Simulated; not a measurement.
# C6H10: results and run times by method

C6H10 has 16 atoms, and is taken here with a charge of +1 and with spin multiplicity 2. A run at the CCSD(T)/def2-TZVPP level (326 basis functions) needed 38 s, on one NVIDIA H100 GPU and 2 threads of an AMD EPYC 7R13 (Zen 3). Every run below took under a minute.

Neighbour distances: C–C 1.33 to 1.53 Å, C–H 1.08 to 1.09 Å. Single points, computed with an electronic-structure code. Settings: unrestricted. Each run used one NVIDIA H100 GPU and 2 threads of an AMD EPYC 7R13 (Zen 3).

| Method | Basis | Energy (hartree) | Correlation energy (hartree) | Wall time | Notes |
| --- | --- | --- | --- | --- | --- |
| PBE-D4 | def2-TZVPP (326 functions) | −234.07102 | – | 8.0 s |  |
| r²SCAN-D4 | def2-TZVPP (326 functions) | −234.24740 | – | 7.0 s |  |
| B3LYP-D4 | def2-TZVPP (326 functions) | −234.42103 | – | 4.4 s |  |
| PBE0-D4 | def2-TZVPP (326 functions) | −234.10504 | – | 5.5 s |  |
| ωB97M-V | def2-TZVPP (326 functions) | −234.25992 | – | 9.5 s |  |
| B2PLYP | def2-TZVPP (326 functions) | −234.16367 | – | 6.0 s | 6 frozen orbitals |
| MP2 | def2-QZVPP (642 functions) | −233.81560 | −0.99398 | 8.0 s | 6 frozen orbitals |
| CCSD(T) | def2-TZVPP (326 functions) | −233.85519 | −1.04424 | 38 s | 6 frozen orbitals |

No ratio to PBE-D4/def2-TZVPP is drawn for the higher levels, because of different settings or searches for a lower state. ⟨S²⟩ of the unrestricted determinant reaches 0.91, against 0.75 for a pure spin state.

The CCSD(T)/def2-TZVPP run was launched with `dft run in.yaml --threads 2 --pin off --events-out ev --progress --plain --max-ram 22528MiB --backend cuda --devices 0, --max-vram 18GiB`.

Times are wall-clock times, each measured once on a shared host, where other jobs can slow it. Other jobs may have used the GPU too. The times of the program are those of a development build of December 2026. Unless noted, its times include a search for a lower state from other starts. Results belong to these settings; their convergence is not shown here.
